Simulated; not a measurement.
# The cost of calculations on C2H6Cl2Zr

C2H6Cl2Zr has 11 atoms, and is taken here with a charge of +1 and with spin multiplicity 2. A run at the PBE0-D4/def2-TZVP level (212 basis functions) needed 17 s, on 4 threads of an Arm Neoverse N1. Every run below took under a minute.

Neighbour distances: Zr–Cl 2.36 Å, Zr–C 2.19 Å, C–H 1.11 Å. Single points, run with an electronic-structure code. Settings: def2-TZVP (212 functions); unrestricted; no search from other starts; core potential. Each one ran with 4 threads of an Arm Neoverse N1.

| Method | Energy (hartree) | Wall time | Notes |
| --- | --- | --- | --- |
| PBE-D4 | −1046.67294 | 9.5 s | started from an earlier run |
| BHLYP-D4 | −1046.99202 | 34 s | started from an earlier run |
| PBE0-D4 | −1046.72041 | 17 s |  |

No ratio to PBE-D4 is drawn for BHLYP-D4 or PBE0-D4, because of different settings or a start from an earlier run.

The PBE0-D4 run was launched with `dft run in.yaml --threads 4 --pin off --events-out ev --progress --plain --max-ram 4787MiB`.

Each time is the wall time of a single run on a shared host, where other jobs can slow it. The program was a development build of December 2026, and later builds may differ in speed. The results hold for the settings shown, and need not be converged.
